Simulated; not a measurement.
# SnSiH4S at 11 levels of theory: results, times and hardware

SnSiH4S (SMILES [SiH2]1[S][SnH2]1) has 7 atoms, and is taken here as neutral and with spin multiplicity 1. A run at the CCSD(T)/def2-TZVPP level (190 basis functions) needed 80 s, on 2 threads of an Arm Neoverse V1. Every run below took under five minutes.

Neighbour distances include: Sn–S 2.50 Å, Sn–Si 2.47 Å, Si–S 2.11 Å, Sn–H 1.70 Å. Single points, run with an electronic-structure code. Settings: core potential. Hardware for each run: 2 threads of an Arm Neoverse V1.

| Method | Basis | Energy (hartree) | Correlation energy (hartree) | HOMO–LUMO gap (eV) | Dipole (D) | Wall time | Notes |
| --- | --- | --- | --- | --- | --- | --- | --- |
| LDA | def2-TZVPP (190 functions) | −901.53208 | – | 3.85 | – | 1.6 s |  |
| revPBE-D4 | def2-TZVPP (190 functions) | −904.35691 | – | 3.94 | – | 2.7 s |  |
| B97M-V | def2-TZVPP (190 functions) | −904.25787 | – | 4.26 | – | 12 s |  |
| r²SCAN-D4 | def2-TZVPP (190 functions) | −904.45550 | – | 4.34 | 2.09 | 7.0 s | also forces |
| CAM-B3LYP-D4 | def2-TZVPP (190 functions) | −904.42301 | – | 7.64 | – | 4.6 s |  |
| HSE06-D4 | def2-TZVPP (190 functions) | −904.15995 | – | 4.85 | – | 4.4 s |  |
| PBE0-D4 | def2-TZVPP (190 functions) | −904.17609 | – | 5.60 | – | 3.5 s |  |
| B2PLYP | def2-TZVPP (190 functions) | −903.96199 | – | – | – | 7.5 s | 14 frozen orbitals |
| MP2 | def2-QZVPP (342 functions) | −903.06096 | −0.86303 | – | – | 19 s | 14 frozen orbitals |
| RPA@PBE | def2-TZVPP (190 functions) | −903.13375 | −1.00975 | – | – | 6.0 s | 14 frozen orbitals |
| CCSD(T) | def2-TZVPP (190 functions) | −902.85842 | −0.68232 | – | – | 80 s | 14 frozen orbitals |

With matching settings and hardware, B2PLYP/def2-TZVPP took about 4.7 times as long as LDA/def2-TZVPP, RPA@PBE/def2-TZVPP about 3.8 times and CCSD(T)/def2-TZVPP about 50 times. No ratio to LDA/def2-TZVPP is drawn for r²SCAN-D4/def2-TZVPP or MP2/def2-QZVPP, since the runs differ in settings.

The CCSD(T)/def2-TZVPP run was launched with `dft run in.yaml --threads 2 --pin off --events-out ev --progress --plain --max-ram 4352MiB`.

Each time is the wall time of a single run on a host shared with other jobs, which makes it rough. The times of the program are those of a development build of December 2026. Unless noted, its times include a search for a lower state from other starts. Results belong to these settings; their convergence is not shown here.
